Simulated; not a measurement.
# Timings for C3H10N2Si: HF and B3LYP

C3H10N2Si (SMILES NC1CCN1[SiH3]) has 16 atoms, and is taken here as neutral and with spin multiplicity 1. A geometry optimisation at the B3LYP-D4/6-31G level (78 basis functions) took 69 s, on 1 thread of an Arm Neoverse V2. Every run below took under five minutes.

Neighbour distances at the start include: Si–N 1.72 Å, C–N 1.44 to 1.56 Å, C–C 1.51 to 1.56 Å, Si–H 1.47 to 1.49 Å. Geometry optimisations, run with an electronic-structure code.
- HF (def2-SVP, 138 functions): 33 s on 2 threads of an Arm Neoverse V1; energy −516.97670 hartree, dipole 0.42 D
- B3LYP-D4 (6-31G, 78 functions): 69 s on 1 thread of an Arm Neoverse V2; energy −519.21947 hartree, dipole 0.46 D

No cost ratio is given, since the runs differ in hardware and settings.

The B3LYP-D4/6-31G run was launched with `dft run input.yaml --threads 1 --pin off --max-ram 2048MiB --backend cpu --events-out ev --progress --plain --runs-dir out`.

Each time is the wall time of a single run on a shared host, where other jobs can slow it. The program was a development build of December 2026, and later builds may differ in speed. Unless noted, its times include a search for a lower state from other starts. The results hold for the settings shown, and need not be converged.
